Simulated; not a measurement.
# C6H10O2 at 3 levels of theory: results, times and hardware

C6H10O2 (SMILES CC(=O)CCCC=O) has 18 atoms, and is taken here as neutral and with spin multiplicity 1. A run at the CCSD(T)/def2-SVP level (162 basis functions) needed 75 s, on 4 threads of an Arm Neoverse V1. Every run below took under five minutes.

Neighbour distances: C–O 1.21 Å, C–C 1.51 to 1.54 Å, C–H 1.10 to 1.12 Å. Single points, run with an electronic-structure code. Each run used 4 threads of an Arm Neoverse V1.
- MP2 (def2-TZVPP, 388 functions; 8 frozen orbitals): 15 s; energy −384.36357 hartree, correlation energy −1.46166 hartree
- CCSD(T) (def2-SVP, 162 functions; 8 frozen orbitals): 75 s; energy −383.76073 hartree, correlation energy −1.29693 hartree

No ratio is drawn from the two times, since the runs differ in settings.

Another geometry was used too. Neighbour distances: C–O 1.20 to 1.21 Å, C–C 1.50 to 1.53 Å, C–H 1.09 to 1.10 Å. Single point, computed with an electronic-structure code. Settings: def2-SVP (162 functions); no search from other starts. r²SCAN-D4 took 2.5 s on 4 threads of an Arm Neoverse V1. Result: energy −384.59304 hartree.

The CCSD(T)/def2-SVP run was launched with `dft run input.yaml --threads 4 --pin off --max-ram 8700MiB --events-out events.jsonl --progress --plain --runs-dir runs`.

Each time is the wall time of a single run on a host shared with other jobs, which makes it rough. The program was a development build of December 2026, and later builds may differ in speed. Unless noted, its times include a search for a lower state from other starts. The results hold for the settings shown, and need not be converged.
